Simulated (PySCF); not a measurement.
# AsH2OF3 at 2 levels of theory: results, times and hardware

AsH2OF3 (SMILES F[As](F)F.O) has 7 atoms, and is taken here as neutral and with spin multiplicity 1. An NMR calculation at the PBE0/pcSseg-2 level (235 basis functions) took 56 s in PySCF, on 1 thread of an Intel Xeon Platinum 8375C (Ice Lake).

Neighbour distances: As–F 1.75 Å, O–H 0.96 Å. No bond of normal length joins AsF3 and H2O, which come within 2.48 Å. NMR calculation with field gradients, computed with PySCF 2.14.0 (with in-house routines). Settings: pcSseg-2 (235 functions); density fitting. PBE0 took 56 s on 1 thread of an Intel Xeon Platinum 8375C (Ice Lake). Result: mean H shielding 29.50 ppm, HOMO–LUMO gap 8.37 eV.

Neighbour distances: As–F 1.75 Å, O–H 0.96 Å. No bond of normal length joins AsF3 and H2O, which come within 2.48 Å. TDDFT calculation with polarisability, run with PySCF 2.14.0 (with in-house routines). Settings: def2-SVPD (146 functions); density fitting. CAM-B3LYP (6 singlets and 2 triplets) took 23 s on 1 thread of an Arm Neoverse V2. Result: lowest singlet excitation 7.51 eV, HOMO–LUMO gap 10.79 eV.

Each time is the wall time of a single run on a host shared with other jobs, which makes it rough. Results belong to these settings; their convergence is not shown here.
